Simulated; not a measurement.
# C4H7B: results and run times by method

C4H7B (SMILES BC#CCC) has 12 atoms, and is taken here as neutral and with spin multiplicity 1. A run at the CCSD(T)/def2-SVP level (105 basis functions) needed 18 s, on 2 threads of an AMD EPYC (Zen 3). Every run below took under a minute.

Neighbour distances: C–C 1.23 to 1.54 Å, B–C 1.50 Å, C–H 1.10 to 1.11 Å, B–H 1.21 Å. Single points, computed with an electronic-structure code. Each one ran with 2 threads of an AMD EPYC (Zen 3).

| Method | Basis | Energy (hartree) | Correlation energy (hartree) | HOMO–LUMO gap (eV) | Dipole (D) | Wall time | Notes |
| --- | --- | --- | --- | --- | --- | --- | --- |
| PBE0 | def2-TZVPD (248 functions) | −181.24256 | – | 5.42 | 2.34 | 14 s | also forces |
| MP2 | def2-TZVPP (253 functions) | −180.98155 | −0.74601 | – | – | 12 s | 5 frozen orbitals |
| CCSD(T) | def2-SVP (105 functions) | −180.73055 | −0.69263 | – | – | 18 s | 5 frozen orbitals |

No ratio to PBE0/def2-TZVPD is drawn for MP2/def2-TZVPP or CCSD(T)/def2-SVP, since the runs differ in settings.

Another geometry was used too. Neighbour distances: C–C 1.21 to 1.53 Å, B–C 1.49 Å, C–H 1.09 Å, B–H 1.17 Å. Single point, run with an electronic-structure code. Settings: def2-SVP (105 functions); no search from other starts. r²SCAN-D4 took 1.4 s on 2 threads of an Intel Xeon at 2.7 GHz. Result: energy −181.15680 hartree.

The CCSD(T)/def2-SVP run was launched with `dft run input.yaml --threads 2 --pin off --max-ram 5220MiB --events-out events.jsonl --progress --plain --runs-dir runs`.

Times are wall-clock times, each measured once on a shared host, where other jobs can slow it. The program was a development build of December 2026, and later builds may differ in speed. Unless noted, its times include a search for a lower state from other starts. The results hold for the settings shown, and need not be converged.
